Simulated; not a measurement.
# The cost of calculations on H3SeF

H3SeF (SMILES F.[SeH2]) has 5 atoms, and is taken here as neutral and with spin multiplicity 1. A run at the CCSD(T)/def2-TZVPPD level (148 basis functions) needed 16 s, on 2 threads of an Intel Xeon Platinum 8488C (Sapphire Rapids).

Neighbour distances: Se–H 1.47 Å, F–H 0.93 Å. No bond of normal length joins HF and H2Se, which come within 2.35 Å. Single points, computed with an electronic-structure code. Hardware for each run: 2 threads of an Intel Xeon Platinum 8488C (Sapphire Rapids).

| Method | Basis | Energy (hartree) | Correlation energy (hartree) | HOMO–LUMO gap (eV) | Wall time | Notes |
| --- | --- | --- | --- | --- | --- | --- |
| PBE-D4 | def2-TZVPPD (148 functions) | −2502.79255 | – | – | 1.0 s |  |
| revPBE-D4 | def2-TZVPPD (148 functions) | −2503.02634 | – | – | 1.4 s |  |
| B97M-V | def2-TZVPPD (148 functions) | −2502.77288 | – | – | 3.4 s |  |
| r²SCAN-D4 | def2-TZVPPD (148 functions) | −2503.19463 | – | – | 1.7 s |  |
| HF | STO-3G (26 functions) | −2473.26733 | – | – | 0.10 s |  |
| B3LYP-D4 | def2-TZVPPD (148 functions) | −2503.29626 | – | – | 1.6 s |  |
| HSE06-D4 | def2-TZVPPD (148 functions) | −2502.86831 | – | – | 1.5 s |  |
| PBE0-D4 | def2-TZVPPD (148 functions) | −2502.86979 | – | 7.47 | 1.6 s |  |
| B2PLYP | def2-TZVPPD (148 functions) | −2502.81745 | – | – | 2.5 s | 10 frozen orbitals |
| MP2 | def2-QZVPPD (263 functions) | −2502.01918 | −0.89380 | – | 6.5 s | 10 frozen orbitals |
| CCSD(T) | def2-TZVPPD (148 functions) | −2501.67335 | −0.59919 | – | 16 s | 10 frozen orbitals |

With matching settings and hardware, PBE0-D4/def2-TZVPPD took about 1.6 times as long as PBE-D4/def2-TZVPPD, B2PLYP/def2-TZVPPD about 2.5 times and CCSD(T)/def2-TZVPPD about 16 times. No ratio to PBE-D4/def2-TZVPPD is drawn for MP2/def2-QZVPPD, since the runs differ in settings.

The CCSD(T)/def2-TZVPPD run was launched with `dft run in.yaml --threads 2 --pin off --events-out ev --progress --plain --max-ram 5222MiB`.

Each time is the wall time of a single run on a host shared with other jobs, which makes it rough. The program was a development build of December 2026, and later builds may differ in speed. Unless noted, its times include a search for a lower state from other starts. The results hold for the settings shown, and need not be converged.
